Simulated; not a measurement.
# What PBE and PBE0 cost for Na3Sb

Na3Sb has 4 atoms, and is taken here with a charge of +1 and with spin multiplicity 2. A run at the PBE0-D4/def2-TZVP level (146 basis functions) finished in 8.5 s, on 4 threads of an Arm Neoverse V2, building on an earlier run. Every run below took under a minute.

Neighbour distances: Na–Sb 2.84 Å, Na–Na 4.01 Å. Single points, computed with an electronic-structure code. Settings: def2-TZVP (146 functions); unrestricted; no search from other starts; core potential; started from an earlier run. Hardware for each run: 4 threads of an Arm Neoverse V2.

| Method | Energy (hartree) | Wall time |
| --- | --- | --- |
| PBE-D4 | −726.65543 | 6.0 s |
| r²SCAN-D4 | −727.01189 | 16 s |
| PBE0-D4 | −726.71210 | 8.5 s |

No ratio to PBE-D4 is drawn for r²SCAN-D4 or PBE0-D4, because of a start from an earlier run.

The PBE0-D4 run was launched with `dft run in.yaml --threads 4 --pin off --events-out ev --progress --plain --max-ram 3916MiB`.

Each time is the wall time of a single run on a host shared with other jobs, which makes it rough. The program was a development build of December 2026, and later builds may differ in speed. The results hold for the settings shown, and need not be converged.
